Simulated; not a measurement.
# Timings for WGeSi: PBEsol and r²SCAN

The system is a crystal of composition WGeSi. A relaxation of cell and atoms at the r²SCAN level (6 atoms, 10×10×6 k mesh) took 67 s, on 1 thread of an Intel Xeon 6975P-C (Granite Rapids).

Starting cell: 6 atoms, space group P4/nmm, edges of 3.428, 3.428 and 7.663 Å, angles of 90°, 15.01 Å³ per atom. Relaxation of cell and atoms, run with an electronic-structure code. Settings: plane waves to 500 eV with PAW; a 10×10×6 k mesh; no spin polarisation. r²SCAN took 67 s on 1 thread of an Intel Xeon 6975P-C (Granite Rapids). Result: relaxed volume 14.99 Å³/atom, no gap.

Starting cell: 6 atoms, space group P4/nmm, edges of 3.437, 3.437 and 7.750 Å, angles of 90°, 15.26 Å³ per atom. Relaxation of cell and atoms, computed with an electronic-structure code. Settings: plane waves to 420 eV with PAW; a 6×6×4 k mesh; no spin polarisation. PBEsol took 40 s on 1 thread of an Arm Neoverse V1. Result: relaxed volume 14.85 Å³/atom, no gap.

The r²SCAN run was launched with `dft run input.yaml --threads 1 --pin off --max-ram 2560MiB --backend cpu --events-out ev --progress --plain --runs-dir out`.

Times are wall-clock times, each measured once on a host shared with other jobs, which makes it rough. The program was a development build of December 2026, and later builds may differ in speed. The results hold for the settings shown, and need not be converged.
